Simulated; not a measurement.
What PBEsol and HSE06 cost for CuSi48C47

The system is a supercell of composition CuSi48C47. A run at the HSE06 level (96 atoms, 1×1×1 shifted k mesh) finished in 30 s, on one NVIDIA GB200 GPU and 8 threads of an Arm Neoverse V2. Every run below took under a minute.

Cell: 96 atoms, edges of 9.234, 10.663 and 10.076 Å, angles of 90°, 10.33 Å³ per atom. Single point with forces, populations and analysis of states, computed with an electronic-structure code. Settings: plane waves to 420 eV with PAW; a 1×1×1 shifted k mesh; spin-polarised; symmetry off. HSE06 took 30 s on one NVIDIA GB200 GPU and 8 threads of an Arm Neoverse V2. Result: largest force 0.107 eV/Å.

At one k point in this cell, the results of HSE06 may be off.

Starting cell: 96 atoms, edges of 9.234, 10.663 and 10.076 Å, angles of 90°, 10.33 Å³ per atom. Its atoms' positions may differ from those above. Relaxation of the atoms, run with an electronic-structure code. Further output: populations. Settings: plane waves to 420 eV with PAW; a 1×1×1 shifted k mesh; spin-polarised; symmetry off. PBEsol took 4.1 s on one NVIDIA GB200 GPU and 8 threads of an Arm Neoverse V2. Result: gap 0.16 eV, net moment 3.00 μB.

The HSE06 run was launched with:
    dft run in.yaml --threads 8 --pin off --max-ram 118750MiB --runs-dir r --events-out ev --progress --plain --backend cuda --devices 0, --max-vram 170GiB

Times are wall-clock times, each measured once on a host shared with other jobs, which makes it rough. Other jobs may have used the GPU too. The times of the program are those of a development build of December 2026. With spin, its times can include a search for a lower state. Gaps lie between the cell's highest filled and lowest empty level on the k mesh. Results belong to these settings; their convergence is not shown here.
